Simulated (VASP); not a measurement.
# What PBEsol and HSE06 cost for Zn8Ga4Al12O32

The system is a disordered cell of composition Zn8Ga4Al12O32. A run at the HSE06 level (56 atoms, 1×1×1 k mesh) needed 8.9 min in VASP, on one NVIDIA H100 GPU and 4 MPI ranks on an AMD EPYC 7R13 (Zen 3). Every run below took under ten minutes.

Cell: 56 atoms, edges of 8.553 Å, angles of 90°, 11.17 Å³ per atom. Single points with forces and stress, computed with VASP 6.6.1. Settings: plane waves to 520 eV with PAW (Al, Ga_d, O, Zn); a 1×1×1 k mesh; no spin polarisation.

| Method | Gap (eV) | Pressure (GPa) | Largest force (eV/Å) | Wall time | Hardware | Notes |
| --- | --- | --- | --- | --- | --- | --- |
| PBEsol | 2.19 | 3.3 | 0.091 | 5.6 min | 1 MPI rank, AMD EPYC 7R13 (Zen 3) |  |
| HSE06 | 4.02 | 2.7 | 0.469 | 8.9 min | 1 × NVIDIA H100 + 4 MPI ranks, AMD EPYC 7R13 (Zen 3) | PRECFOCK = Fast |

No ratio is drawn from the two times, since the runs differ in hardware and settings. The gap is 1.83 eV wider with HSE06 than with PBEsol. The time of HSE06 includes a first step with PBE, which took 2.8 min. A busy host probably lengthened the run of HSE06.

Each step of the HSE06 run was launched with `mpirun -np 4 vasp_gam > vasp.out`.

Each time is the wall time of a single run on a shared host, where other jobs can slow it. Other jobs may have used the GPU too. Gaps lie between the cell's highest filled and lowest empty level on the k mesh. The 1×1×1 mesh is coarse, and a denser one would cost more. Results belong to these settings; their convergence is not shown here.
